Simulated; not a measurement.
# The cost of calculations on GeSiBrCl

GeSiBrCl has 4 atoms, and is taken here as neutral and with spin multiplicity 1. A run at the r²SCAN-D4/def2-SVP level (100 basis functions) finished in 1.8 s, on 1 thread of an Intel Xeon 6975P-C (Granite Rapids). Every run below took under ten seconds.

Neighbour distances: Ge–Br 2.42 Å, Ge–Cl 2.50 Å, Ge–Si 2.47 Å, Si–Cl 2.35 Å. Single points, computed with an electronic-structure code. Hardware for each run: 1 thread of an Intel Xeon 6975P-C (Granite Rapids).

| Method | Basis | Energy (hartree) | HOMO–LUMO gap (eV) | Wall time | Notes |
| --- | --- | --- | --- | --- | --- |
| r²SCAN-D4 | def2-SVP (100 functions) | −5400.01354 | 1.34 | 1.8 s | no search from other starts |
| HF | STO-3G (54 functions) | −5336.62372 | – | 0.38 s |  |

No cost ratio is given, since the runs differ in settings.

The r²SCAN-D4/def2-SVP run was launched with `dft run input.yaml --threads 1 --pin off --max-ram 2610MiB --events-out events.jsonl --progress --plain --runs-dir runs`.

Each time is the wall time of a single run on a host shared with other jobs, which makes it rough. The program was a development build of December 2026, and later builds may differ in speed. Unless noted, its times include a search for a lower state from other starts. Results belong to these settings; their convergence is not shown here.
